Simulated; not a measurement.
# What PBE and CCSD(T) cost for B2As

B2As has 3 atoms, and is taken here with a charge of +1 and with spin multiplicity 1. A run at the CCSD(T)/def2-TZVPP level (110 basis functions) finished in 2.2 s, on 4 threads of an Arm Neoverse V1, building on an earlier run.

Neighbour distances: B–As 1.84 to 2.13 Å, B–B 1.54 Å. Single points, run with an electronic-structure code. Hardware for each run: 4 threads of an Arm Neoverse V1.
- PBE-D4 (def2-TZVP, 110 functions; no search from other starts; started from an earlier run): 0.60 s; energy −2284.68440 hartree, HOMO–LUMO gap 1.19 eV
- r²SCAN-D4 (def2-TZVP, 110 functions; no search from other starts; started from an earlier run): 1.4 s; energy −2285.04321 hartree, HOMO–LUMO gap 1.51 eV
- PBE0-D4 (def2-TZVP, 110 functions): 0.70 s; energy −2284.74214 hartree, HOMO–LUMO gap 3.13 eV
- CCSD(T) (def2-TZVPP, 110 functions; 11 frozen orbitals; no search from other starts; started from an earlier run): 2.2 s; energy −2283.54518 hartree, correlation energy −0.45808 hartree

No ratio to PBE-D4/def2-TZVP is drawn for r²SCAN-D4/def2-TZVP, PBE0-D4/def2-TZVP or CCSD(T)/def2-TZVPP, because of different settings or a start from an earlier run.

The CCSD(T)/def2-TZVPP run was launched with `dft run in.yaml --threads 4 --pin off --events-out ev --progress --plain --max-ram 3916MiB`.

Times are wall-clock times, each measured once on a host shared with other jobs, which makes it rough. The program was a development build of December 2026, and later builds may differ in speed. Unless noted, its times include a search for a lower state from other starts. Results belong to these settings; their convergence is not shown here.
